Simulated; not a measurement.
# C2H7BO2 at 11 levels of theory: results, times and hardware

C2H7BO2 (SMILES CBOCO) has 12 atoms, and is taken here as neutral and with spin multiplicity 1. A run at the CCSD(T)/def2-TZVPP level (253 basis functions) finished in 2.3 min, on 4 threads of an Arm Neoverse V1. Every run below took under five minutes.

Neighbour distances include: C–O 1.39 to 1.41 Å, B–O 1.35 Å, B–C 1.56 Å, O–H 0.96 Å. Single points, run with an electronic-structure code. Each one ran with 4 threads of an Arm Neoverse V1.

| Method | Basis | Energy (hartree) | Correlation energy (hartree) | HOMO–LUMO gap (eV) | Dipole (D) | Wall time | Notes |
| --- | --- | --- | --- | --- | --- | --- | --- |
| LDA | def2-TZVPP (253 functions) | −253.75024 | – | 5.92 | – | 1.6 s |  |
| revPBE-D4 | def2-TZVPP (253 functions) | −255.80802 | – | 6.12 | – | 1.9 s |  |
| B97M-V | def2-TZVPP (253 functions) | −255.83545 | – | 6.85 | – | 8.0 s |  |
| r²SCAN-D4 | def2-TZVPP (253 functions) | −255.72877 | – | 6.78 | 1.12 | 4.0 s | also forces |
| HSE06-D4 | def2-TZVPP (253 functions) | −255.56554 | – | 7.80 | – | 2.4 s |  |
| PBE0-D4 | def2-TZVPP (253 functions) | −255.57952 | – | 8.59 | – | 2.2 s |  |
| r²SCANh-D4 | def2-TZVPP (253 functions) | −255.71656 | – | 7.70 | – | 3.5 s |  |
| B2PLYP | def2-TZVPP (253 functions) | −255.67138 | – | – | – | 4.6 s | 5 frozen orbitals |
| MP2 | def2-QZVPP (495 functions) | −255.37737 | −0.99109 | – | – | 20 s | 5 frozen orbitals |
| RPA@PBE | def2-TZVPP (253 functions) | −255.81664 | −1.49674 | – | – | 4.6 s | 5 frozen orbitals |
| CCSD(T) | def2-TZVPP (253 functions) | −255.37046 | −0.99641 | – | – | 2.3 min | 5 frozen orbitals |

At the same numerical settings on the same kind of machine, B2PLYP/def2-TZVPP took about 2.8 times as long as LDA/def2-TZVPP, RPA@PBE/def2-TZVPP about 2.8 times and CCSD(T)/def2-TZVPP about 85 times. No ratio to LDA/def2-TZVPP is drawn for r²SCAN-D4/def2-TZVPP or MP2/def2-QZVPP, since the runs differ in settings.

Times are wall-clock times, each measured once on a shared host, where other jobs can slow it. The times of the program are those of a development build of December 2026. Unless noted, its times include a search for a lower state from other starts. The results hold for the settings shown, and need not be converged.
